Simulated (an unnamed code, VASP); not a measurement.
# The cost of calculations on Ga4Al2N6

The system is an interface cell of composition Ga4Al2N6. A run at the HSE06 level (12 atoms, 4×4×1 k mesh) finished in 49 min in VASP, with 1 MPI rank on an Intel Xeon.

Cell: 12 atoms, edges of 3.096, 3.096 and 13.617 Å, angles of 90°. Single points with forces and stress, computed with VASP 6.6.1. Settings: plane waves to 520 eV with PAW (Al, Ga_d, N); no spin polarisation.
- PBEsol (6×6×1 mesh; also fields on a grid): 2.6 min with 1 MPI rank on an Intel Xeon (Emerald Rapids); gap 2.33 eV, largest force 0.013 eV/Å
- HSE06 (4×4×1 mesh; PRECFOCK = Fast): 49 min with 1 MPI rank on an Intel Xeon; gap 3.69 eV, largest force 0.074 eV/Å

No cost ratio is given, since the runs differ in hardware and settings. The time of HSE06 includes a first step with PBE, which took 82 s.

The cell is the same as above. Single point with forces, populations and analysis of states, run with the unnamed code. Settings: plane waves to 420 eV with PAW; a 4×4×1 k mesh; no spin polarisation; HSE06 on one NVIDIA GB300 GPU and 8 threads of an Arm Neoverse V2. Result: gap 3.67 eV, largest force 0.075 eV/Å.

Each step of the HSE06 (VASP) run was launched with `mpirun -np 1 vasp_std > vasp.out`.

Times are wall-clock times, each measured once on a shared host, where other jobs can slow it. Gaps lie between the cell's highest filled and lowest empty level on the k mesh. The results hold for the settings shown, and need not be converged.
